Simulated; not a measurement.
# CHLi2N at 2 levels of theory: results, times and hardware

CHLi2N has 5 atoms, and is taken here as neutral and with spin multiplicity 1. A run at the r²SCAN-D4/def2-SVP level (51 basis functions) finished in 0.70 s, on 1 thread of an Intel Xeon 6975P-C (Granite Rapids). Every run below took under ten seconds.

Neighbour distances include: C–N 1.18 Å, Li–N 2.31 Å, Li–C 2.20 to 2.26 Å, Li–Li 2.31 Å. Single points, computed with an electronic-structure code. Hardware for each run: 1 thread of an Intel Xeon 6975P-C (Granite Rapids).

| Method | Basis | Energy (hartree) | HOMO–LUMO gap (eV) | Wall time | Notes |
| --- | --- | --- | --- | --- | --- |
| r²SCAN-D4 | def2-SVP (51 functions) | −108.27408 | 1.07 | 0.70 s | no search from other starts |
| HF | STO-3G (21 functions) | −106.27739 | – | 0.08 s |  |

No cost ratio is given, since the runs differ in settings.

The r²SCAN-D4/def2-SVP run was launched with `dft run input.yaml --threads 1 --pin off --max-ram 2610MiB --events-out events.jsonl --progress --plain --runs-dir runs`.

Each time is the wall time of a single run on a shared host, where other jobs can slow it. The times of the program are those of a development build of December 2026. Unless noted, its times include a search for a lower state from other starts. The results hold for the settings shown, and need not be converged.
